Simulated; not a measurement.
# How long does r²SCAN take for AlSi2NH3Cl?

AlSi2NH3Cl has 8 atoms, and is taken here as neutral and with spin multiplicity 1. A run at the r²SCAN-D4/def2-SVP level (101 basis functions) took 1.6 s, on 2 threads of an Intel Xeon Platinum 8375C (Ice Lake). Every run below took under ten seconds.

Neighbour distances include: Si–Cl 2.34 Å, Al–Cl 2.18 Å, Al–Si 2.75 Å, Si–N 1.64 to 1.68 Å. Single points, run with an electronic-structure code. Each run used 2 threads of an Intel Xeon Platinum 8375C (Ice Lake).
- r²SCAN-D4 (def2-SVP, 101 functions; no search from other starts): 1.6 s; energy −1337.59251 hartree, HOMO–LUMO gap 2.88 eV
- HF (STO-3G, 44 functions): 0.22 s; energy −1320.28241 hartree

No ratio is drawn from the two times, since the runs differ in settings.

The r²SCAN-D4/def2-SVP run was launched with `dft run input.yaml --threads 2 --pin off --max-ram 4350MiB --events-out events.jsonl --progress --plain --runs-dir runs`.

Times are wall-clock times, each measured once on a shared host, where other jobs can slow it. The times of the program are those of a development build of December 2026. Unless noted, its times include a search for a lower state from other starts. Results belong to these settings; their convergence is not shown here.
